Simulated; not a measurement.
# The cost of calculations on Ti2O2

Ti2O2 has 4 atoms, and is taken here with a charge of +1 and with spin multiplicity 4, which need not be its ground state. A run at the CCSD(T)/def2-TZVP level (152 basis functions) needed 1.9 min, on 4 threads of an Arm Neoverse N1, building on an earlier run. Every run below took under five minutes.

Neighbour distances: Ti–Ti 2.69 Å, Ti–O 1.80 Å. Single points, run with an electronic-structure code. Settings: unrestricted; no search from other starts. Each one ran with 4 threads of an Arm Neoverse N1.

| Method | Basis | Energy (hartree) | Correlation energy (hartree) | Wall time | Notes |
| --- | --- | --- | --- | --- | --- |
| BLYP-D4 | def2-TZVP (152 functions) | −1849.38719 | – | 7.5 s | started from an earlier run |
| PBE-D4 | def2-TZVP (152 functions) | −1848.74317 | – | 6.0 s | started from an earlier run |
| r²SCAN-D4 | def2-TZVP (152 functions) | −1849.19783 | – | 30 s | started from an earlier run |
| HF | 6-31G (72 functions) | −1846.27832 | – | 2.7 s |  |
| HSE06-D4 | def2-TZVP (152 functions) | −1848.72275 | – | 20 s | started from an earlier run |
| PBE0-D4 | def2-TZVP (152 functions) | −1848.74477 | – | 19 s | started from an earlier run |
| ωB97M-V | def2-TZVP (152 functions) | −1849.13851 | – | 1.7 min | started from an earlier run |
| RPA@PBE | def2-TZVP (152 functions) | −1848.09840 | −1.75914 | 8.5 s | 12 frozen orbitals; started from an earlier run |
| CCSD(T) | def2-TZVP (152 functions) | −1847.67989 | −1.16502 | 1.9 min | 12 frozen orbitals; started from an earlier run |

No ratio to PBE-D4/def2-TZVP is drawn for the higher levels, because of different settings or a start from an earlier run. The T1 diagnostic reaches 0.064, so coupled cluster is less dependable here than usual.

The CCSD(T)/def2-TZVP run was launched with `dft run in.yaml --threads 4 --pin off --events-out ev --progress --plain --max-ram 3916MiB`.

Each time is the wall time of a single run on a shared host, where other jobs can slow it. The program was a development build of December 2026, and later builds may differ in speed. Results belong to these settings; their convergence is not shown here.
